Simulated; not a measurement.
# What HF and r²SCAN cost for C4H9BeCl

C4H9BeCl has 15 atoms, and is taken here as neutral and with spin multiplicity 1. A run at the r²SCAN-D4/def2-SVP level (128 basis functions) finished in 3.3 s, on 2 threads of an Arm Neoverse V1. Every run below took under ten seconds.

Neighbour distances include: C–Cl 1.78 Å, Be–Cl 2.01 Å, C–C 1.52 to 1.53 Å, Be–C 1.77 Å. Single points, run with an electronic-structure code. Each run used 2 threads of an Arm Neoverse V1.

| Method | Basis | Energy (hartree) | Wall time | Notes |
| --- | --- | --- | --- | --- |
| r²SCAN-D4 | def2-SVP (128 functions) | −632.36574 | 3.3 s | no search from other starts |
| HF | STO-3G (43 functions) | −623.90842 | 0.26 s |  |

No cost ratio is given, since the runs differ in settings.

The r²SCAN-D4/def2-SVP run was launched with `dft run input.yaml --threads 2 --pin off --max-ram 4350MiB --events-out events.jsonl --progress --plain --runs-dir runs`.

Times are wall-clock times, each measured once on a shared host, where other jobs can slow it. The program was a development build of December 2026, and later builds may differ in speed. Unless noted, its times include a search for a lower state from other starts. The results hold for the settings shown, and need not be converged.
